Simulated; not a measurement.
The cost of calculations on Al2NH2F2

Al2NH2F2 (SMILES [NH2][Al]([F])[Al][F]) has 7 atoms, and is taken here as neutral and with spin multiplicity 2. A run at the r²SCAN-D4/def2-SVP level (88 basis functions) finished in 4.2 s, on 2 threads of an Intel Xeon Platinum 8259CL (Cascade Lake). Every run below took under ten seconds.

Neighbour distances: Al–Al 2.57 Å, Al–F 1.66 to 1.69 Å, Al–N 1.80 Å, N–H 1.01 to 1.02 Å. Single points, run with an electronic-structure code. Settings: unrestricted. Each run used 2 threads of an Intel Xeon Platinum 8259CL (Cascade Lake).

Method     Basis                    Energy (hartree)  Wall time  Notes
r²SCAN-D4  def2-SVP (88 functions)  −740.12039        4.2 s      no search from other starts
HF         STO-3G (35 functions)    −729.02309        0.65 s

No cost ratio is given, since the runs differ in settings.

The r²SCAN-D4/def2-SVP run was launched with:
    dft run input.yaml --threads 2 --pin off --max-ram 4350MiB --events-out events.jsonl --progress --plain --runs-dir runs

Each time is the wall time of a single run on a shared host, where other jobs can slow it. The program was a development build of December 2026, and later builds may differ in speed. Unless noted, its times include a search for a lower state from other starts. Results belong to these settings; their convergence is not shown here.
